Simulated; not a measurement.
How long does CCSD(T) take for C3H3F3O2?

C3H3F3O2 has 11 atoms, and is taken here with a charge of +1 and with spin multiplicity 2. A run at the CCSD(T)/def2-TZVPP level (290 basis functions) needed 44 s, on one NVIDIA H100 GPU and 2 threads of an AMD EPYC 7R13 (Zen 3).

Neighbour distances: C–F 1.32 to 1.33 Å, C–O 1.19 to 1.43 Å, C–C 1.54 Å, C–H 1.09 Å. Single points, run with an electronic-structure code. Settings: unrestricted. Hardware for each run: one NVIDIA H100 GPU and 2 threads of an AMD EPYC 7R13 (Zen 3).

Method     Basis                       Energy (hartree)  Correlation energy (hartree)  Wall time  Notes
PBE-D4     def2-TZVPP (290 functions)  −565.38223        –                             17 s
r²SCAN-D4  def2-TZVPP (290 functions)  −565.69197        –                             13 s
B3LYP-D4   def2-TZVPP (290 functions)  −565.94408        –                             13 s
PBE0-D4    def2-TZVPP (290 functions)  −565.36584        –                             12 s
ωB97M-V    def2-TZVPP (290 functions)  −565.78245        –                             16 s
B2PLYP     def2-TZVPP (290 functions)  −565.57811        –                             9.5 s      8 frozen orbitals
MP2        def2-QZVPP (546 functions)  −565.04592        −1.75425                      12 s       8 frozen orbitals
CCSD(T)    def2-TZVPP (290 functions)  −564.97842        −1.71171                      44 s       8 frozen orbitals

No ratio to PBE-D4/def2-TZVPP is drawn for the higher levels, because of different settings or searches for a lower state.

The CCSD(T)/def2-TZVPP run was launched with:
    dft run in.yaml --threads 2 --pin off --events-out ev --progress --plain --max-ram 22528MiB --backend cuda --devices 0, --max-vram 18GiB

Each time is the wall time of a single run on a shared host, where other jobs can slow it. Other jobs may have used the GPU too. The times of the program are those of a development build of December 2026. Unless noted, its times include a search for a lower state from other starts. The results hold for the settings shown, and need not be converged.
